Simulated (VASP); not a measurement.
# Li3Al2: results and run times by method

The system is a crystal of composition Li3Al2. A relaxation of cell and atoms at the r²SCAN level (5 atoms, 7×7×7 k mesh) needed 40 min in VASP, with 1 MPI rank on an AMD EPYC 7R43 (Zen 3).

Starting cell: 5 atoms, space group R-3m, edges of 5.358 Å, angles of 48.9°, 16.03 Å³ per atom. Relaxations of cell and atoms, computed with VASP 6.6.1. Settings: plane waves to 600 eV with PAW (Al, Li_sv); no spin polarisation.

| Method | k mesh | Relaxed volume (Å³/atom) | Gap (eV) | Wall time | Hardware |
| --- | --- | --- | --- | --- | --- |
| PBE | 12×12×12 | 16.10 | none | 15 min | 1 MPI rank, AMD EPYC 9R45 (Zen 5) |
| MS2 | 7×7×7 | 15.80 | none | 74 min | 1 MPI rank, AMD EPYC 7R43 (Zen 3) |
| r²SCAN | 7×7×7 | 16.01 | none | 40 min | 1 MPI rank, AMD EPYC 7R43 (Zen 3) |

No ratio to PBE is drawn for MS2 or r²SCAN, since the runs differ in hardware and settings. A busy host probably lengthened the runs of MS2 and r²SCAN.

The r²SCAN run was launched with `mpirun -np 1 vasp_std > vasp.out`.

Times are wall-clock times, each measured once on a shared host, where other jobs can slow it. Results belong to these settings; their convergence is not shown here.
